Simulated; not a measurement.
What PBE and BCCD cost for TaH

TaH has 2 atoms, and is taken here as neutral and with spin multiplicity 1. A run at the BCCD/def2-TZVPP level (70 basis functions) took 4.2 s, on 1 thread of an Arm Neoverse V1. Every run below took under five minutes.

Neighbour distances: Ta–H 1.75 Å. The geometry need not be a minimum. Single points, computed with an electronic-structure code. Settings: core potential.

Method         Basis                       Energy (hartree)  Correlation energy (hartree)  Wall time  Hardware                                            Notes
PBE            def2-SVP (37 functions)     −57.43479         –                             26 s       1 thread, Arm Neoverse V2                           unrestricted
revPBE         def2-SVP (37 functions)     −57.47802         –                             40 s       1 thread, Arm Neoverse V2                           unrestricted
r²SCAN         def2-SVP (37 functions)     −57.43915         –                             30 s       1 thread, Arm Neoverse V2                           unrestricted
HF             def2-SVP (37 functions)     −56.81787         –                             1.5 s      1 thread, Arm Neoverse V2                           unrestricted
B3LYP          def2-SVP (37 functions)     −57.43988         –                             18 s       1 thread, Arm Neoverse V2                           unrestricted
PBE0           def2-SVP (37 functions)     −57.39556         –                             16 s       1 thread, Arm Neoverse V2                           unrestricted
ωB97M-V        def2-SVP (37 functions)     −57.31561         –                             2.1 min    1 thread, Arm Neoverse V2                           unrestricted
B2PLYP         def2-SVP (37 functions)     −57.21555         –                             9.5 s      1 thread, Arm Neoverse V2                           4 frozen orbitals; unrestricted
B2PLYP         def2-QZVPP (111 functions)  −57.23776         –                             12 s       1 × NVIDIA H100 + 2 threads, AMD EPYC 7R13 (Zen 3)  4 frozen orbitals; unrestricted
MP2            def2-TZVPP (70 functions)   −57.11568         −0.33071                      1.7 s      1 thread, Arm Neoverse V1                           no frozen orbitals
RPA@PBE        def2-SVP (37 functions)     −56.98343         −0.18221                      29 s       1 thread, Arm Neoverse V2                           4 frozen orbitals; unrestricted
MRCISD+Q(2,7)  def2-SVP (37 functions)     −56.89297         –                             11 s       1 thread, Arm Neoverse V2                           frozen core
BCCD           def2-TZVPP (70 functions)   −56.92169         −0.13671                      4.2 s      1 thread, Arm Neoverse V1                           4 frozen orbitals; density fitting; scalar-relativistic
full CI        def2-SVP (37 functions)     −56.90163         –                             4.6 min    1 thread, Arm Neoverse V2                           4 frozen orbitals

No ratio to PBE/def2-SVP is drawn for the higher levels, because of different hardware or settings or searches for a lower state. ⟨S²⟩ of the unrestricted determinant reaches 1.66, against 0.00 for a pure spin state.

Another geometry was used too. Neighbour distances: Ta–H 2.46 Å. The geometry need not be a minimum. Single points, computed with an electronic-structure code. Settings: def2-SVP (37 functions); core potential. Each run used 1 thread of an Arm Neoverse V2.

Method    Energy (hartree)  Correlation energy (hartree)  Wall time  Notes
PBE       −57.38623         –                             13 s       unrestricted
CCSDT(Q)  −56.85291         −0.14520                      7.5 s      4 frozen orbitals

No cost ratio is given, since the runs differ in settings. Some correlated runs don't start from the lowest Hartree–Fock determinant. ⟨S²⟩ of the unrestricted determinant reaches 1.57, against 0.00 for a pure spin state. The T1 diagnostic reaches 0.054, so coupled cluster is less dependable here than usual.

The BCCD/def2-TZVPP run was launched with:
    dft run in.yaml --threads 1 --pin off --events-out ev --progress --plain --max-ram 2393MiB

Each time is the wall time of a single run on a shared host, where other jobs can slow it. Other jobs may have used the GPU too. The program was a development build of December 2026, and later builds may differ in speed. Unless noted, its times include a search for a lower state from other starts. The results hold for the settings shown, and need not be converged.
